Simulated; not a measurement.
C2H6AlNS: results and run times by method

C2H6AlNS has 11 atoms, and is taken here as neutral and with spin multiplicity 1. A run at the CCSD(T)/def2-TZVPP level (261 basis functions) needed 2.4 min, on 4 threads of an Arm Neoverse V1. Every run below took under five minutes.

Neighbour distances include: Al–S 2.36 Å, C–S 1.72 Å, Al–N 1.94 Å, C–N 1.30 Å. Single points, run with an electronic-structure code. Each one ran with 4 threads of an Arm Neoverse V1.

Method     Basis                       Energy (hartree)  Correlation energy (hartree)  HOMO–LUMO gap (eV)  Dipole (D)  Wall time  Notes
PBE-D4     def2-TZVPP (261 functions)  −774.85292        –                             3.98                4.28        2.8 s      also forces
r²SCAN-D4  def2-TZVPP (261 functions)  −775.19807        –                             4.40                4.45        6.0 s      also forces
PBE0-D4    def2-TZVPP (261 functions)  −774.92028        –                             6.03                –           3.4 s
ωB97M-V    def2-TZVPP (261 functions)  −775.22604        –                             10.27               4.52        13 s       also forces
ωB97X-V    def2-TZVPP (261 functions)  −775.18612        –                             10.49               –           9.0 s
B2PLYP     def2-TZVPP (261 functions)  −774.96541        –                             –                   –           6.5 s      13 frozen orbitals
MP2        def2-QZVPP (491 functions)  −774.13257        −0.84952                      –                   –           25 s       13 frozen orbitals
CCSD(T)    def2-TZVPP (261 functions)  −774.13519        −0.87671                      –                   –           2.4 min    13 frozen orbitals

On like hardware and at like settings, r²SCAN-D4/def2-TZVPP took about 2.1 times as long as PBE-D4/def2-TZVPP, and ωB97M-V/def2-TZVPP about 4.6 times. No ratio to PBE-D4/def2-TZVPP is drawn for the other higher levels, since the runs differ in settings.

The CCSD(T)/def2-TZVPP run was launched with:
    dft run in.yaml --threads 4 --pin off --events-out ev --progress --plain --max-ram 10444MiB

Each time is the wall time of a single run on a host shared with other jobs, which makes it rough. The program was a development build of December 2026, and later builds may differ in speed. Unless noted, its times include a search for a lower state from other starts. The results hold for the settings shown, and need not be converged.
